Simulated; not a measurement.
# What PBE and HSE06 cost for Ga9Sb9

The system is a slab of composition Ga9Sb9. A run at the HSE06 level (18 atoms, 4×4×1 k mesh) needed 13 min, on 4 threads of an Intel Xeon 6975P-C (Granite Rapids).

Cell: 18 atoms, edges of 4.394, 6.214 and 31.577 Å, angles of 90°. Single points with fields on a grid, computed with an electronic-structure code. Settings: plane waves to 420 eV with PAW (an earlier set); no spin polarisation. Each one ran with 4 threads of an Intel Xeon 6975P-C (Granite Rapids).

| Method | k mesh | Gap (eV) | Largest force (eV/Å) | Wall time | Notes |
| --- | --- | --- | --- | --- | --- |
| PBE | 10×8×1 | 0.33 | 0.011 | 2.0 min | also forces |
| HSE06 | 4×4×1 | 0.93 | – | 13 min |  |

No cost ratio is given, since the runs differ in settings.

Another structure of this composition, at the start: 18 atoms, edges of 4.317, 6.106 and 31.269 Å, angles of 90°. Relaxation of the atoms, run with an electronic-structure code. Further output: fields on a grid. Settings: plane waves to 500 eV with PAW (an earlier set); an 8×6×1 k mesh; no spin polarisation. r²SCAN+rVV10 took 14 min on 4 threads of an AMD EPYC 7R43 (Zen 3). Result: gap 0.64 eV.

The HSE06 run was launched with `dft run input.yaml --threads 4 --pin off --max-ram 10240MiB --backend cpu --events-out ev --progress --plain --runs-dir out`.

Times are wall-clock times, each measured once on a host shared with other jobs, which makes it rough. The times of the program are those of a development build of December 2026. Gaps lie between the cell's highest filled and lowest empty level on the k mesh. Results belong to these settings; their convergence is not shown here.
